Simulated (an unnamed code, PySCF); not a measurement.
# C3H6BF3N2 at 3 levels of theory: results, times and hardware

C3H6BF3N2 has 15 atoms, and is taken here as neutral and with spin multiplicity 1. An NMR calculation at the PBE0/pcSseg-1 level (183 basis functions) took 39 s in PySCF, on 1 thread of an Intel Xeon Platinum 8488C (Sapphire Rapids).

Neighbour distances include: C–F 1.36 Å, C–N 1.15 Å, C–C 1.43 Å, B–N 1.38 Å. No bond of normal length joins C2H3N and CH3BF3N, which come within 2.23 Å. NMR calculations, run with PySCF 2.14.0 (with in-house routines). Settings: density fitting. Each run used 1 thread of an Intel Xeon Platinum 8488C (Sapphire Rapids).

| Method | Basis | Mean C shielding (ppm) | Mean H shielding (ppm) | HOMO–LUMO gap (eV) | Wall time | Notes |
| --- | --- | --- | --- | --- | --- | --- |
| OPBE | pcSseg-0 (93 functions) | 97.1 | 30.23 | 5.40 | 14 s |  |
| PBE0 | pcSseg-1 (183 functions) | 96.9 | 28.84 | 7.76 | 39 s | also field gradients and fields on a grid |

No ratio is drawn from the two times, since the runs differ in settings.

Another geometry was used too. Neighbour distances include: C–F 1.36 Å, C–N 1.15 Å, C–C 1.43 Å, B–N 1.38 Å. No bond of normal length joins C2H3N and CH3BF3N, which come within 2.22 Å. Single point, run with the unnamed code. Settings: def2-SVP (156 functions); no search from other starts; r²SCAN-D4 on 4 threads of an Arm Neoverse V1. Result: energy −551.15353 hartree.

The r²SCAN-D4/def2-SVP run was launched with `dft run input.yaml --threads 4 --pin off --max-ram 7830MiB --events-out events.jsonl --progress --plain --runs-dir runs`.

Each time is the wall time of a single run on a host shared with other jobs, which makes it rough. Results belong to these settings; their convergence is not shown here.
